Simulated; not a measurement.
# C2H5ClNOP: results and run times by method

C2H5ClNOP (SMILES OPN=CCCl) has 11 atoms, and is taken here as neutral and with spin multiplicity 1. A run at the CCSD(T)/def2-TZVPP level (278 basis functions) needed 4.3 min, on 4 threads of an Arm Neoverse V2. Every run below took under five minutes.

Neighbour distances include: P–O 1.63 Å, C–Cl 1.78 Å, P–N 1.73 Å, C–N 1.26 Å. Single points, run with an electronic-structure code. Hardware for each run: 4 threads of an Arm Neoverse V2.

| Method | Basis | Energy (hartree) | Correlation energy (hartree) | HOMO–LUMO gap (eV) | Dipole (D) | Wall time | Notes |
| --- | --- | --- | --- | --- | --- | --- | --- |
| LDA | def2-TZVPP (278 functions) | −1006.40943 | – | 3.29 | – | 1.3 s |  |
| revPBE-D4 | def2-TZVPP (278 functions) | −1010.67956 | – | 3.45 | – | 2.0 s |  |
| B97M-V | def2-TZVPP (278 functions) | −1010.62307 | – | 4.00 | – | 9.5 s |  |
| r²SCAN-D4 | def2-TZVPP (278 functions) | −1010.69263 | – | 3.79 | 2.64 | 4.7 s | also forces |
| HSE06-D4 | def2-TZVPP (278 functions) | −1010.32557 | – | 4.85 | – | 3.5 s |  |
| PBE0-D4 | def2-TZVPP (278 functions) | −1010.35107 | – | 5.63 | – | 3.2 s |  |
| ωB97X-V | def2-TZVPP (278 functions) | −1010.67349 | – | 10.24 | – | 8.0 s |  |
| B2PLYP | def2-TZVPP (278 functions) | −1010.44835 | – | – | – | 6.0 s | 14 frozen orbitals |
| MP2 | def2-QZVPP (518 functions) | −1009.53108 | −1.18796 | – | – | 24 s | 14 frozen orbitals |
| RPA@PBE | def2-TZVPP (278 functions) | −1010.01284 | −1.77829 | – | – | 6.0 s | 14 frozen orbitals |
| CCSD(T) | def2-TZVPP (278 functions) | −1009.51042 | −1.20007 | – | – | 4.3 min | 14 frozen orbitals |

On like hardware and at like settings, B2PLYP/def2-TZVPP took about 4.6 times as long as LDA/def2-TZVPP, RPA@PBE/def2-TZVPP about 4.6 times and CCSD(T)/def2-TZVPP about 200 times. No ratio to LDA/def2-TZVPP is drawn for r²SCAN-D4/def2-TZVPP or MP2/def2-QZVPP, since the runs differ in settings.

The CCSD(T)/def2-TZVPP run was launched with `dft run in.yaml --threads 4 --pin off --events-out ev --progress --plain --max-ram 10444MiB`.

Times are wall-clock times, each measured once on a shared host, where other jobs can slow it. The times of the program are those of a development build of December 2026. Unless noted, its times include a search for a lower state from other starts. Results belong to these settings; their convergence is not shown here.
